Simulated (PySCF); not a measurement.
# The cost of calculations on C2H3B2F2N

C2H3B2F2N (SMILES NBC#CB(F)F) has 10 atoms, and is taken here as neutral and with spin multiplicity 1. An NMR calculation at the B3LYP/pcSseg-2 level (294 basis functions) took 33 s in PySCF, on 1 thread of an Arm Neoverse V2.

Neighbour distances include: B–F 1.32 Å, B–N 1.39 Å, C–C 1.22 Å, B–C 1.52 to 1.53 Å. NMR calculations, run with PySCF 2.14.0 (with in-house routines). Settings: pcSseg-2 (294 functions); density fitting. Each one ran with 1 thread of an Arm Neoverse V2.

| Method | Mean C shielding (ppm) | Mean H shielding (ppm) | HOMO–LUMO gap (eV) | Wall time |
| --- | --- | --- | --- | --- |
| B97-D | 65.9 | 27.04 | 4.87 | 39 s |
| PBE | 60.6 | 26.65 | 4.79 | 39 s |
| B3LYP | 61.3 | 27.03 | 6.47 | 33 s |
| mPW1PW91 | 64.3 | 26.88 | 6.95 | 30 s |
| ωB97X-D | 65.6 | 27.01 | 10.60 | 42 s |

On like hardware and at like settings, B3LYP took about 0.85 times as long as PBE. A ratio under one can come from fewer iterations or a quieter host.

Times are wall-clock times, each measured once on a host shared with other jobs, which makes it rough. The results hold for the settings shown, and need not be converged.
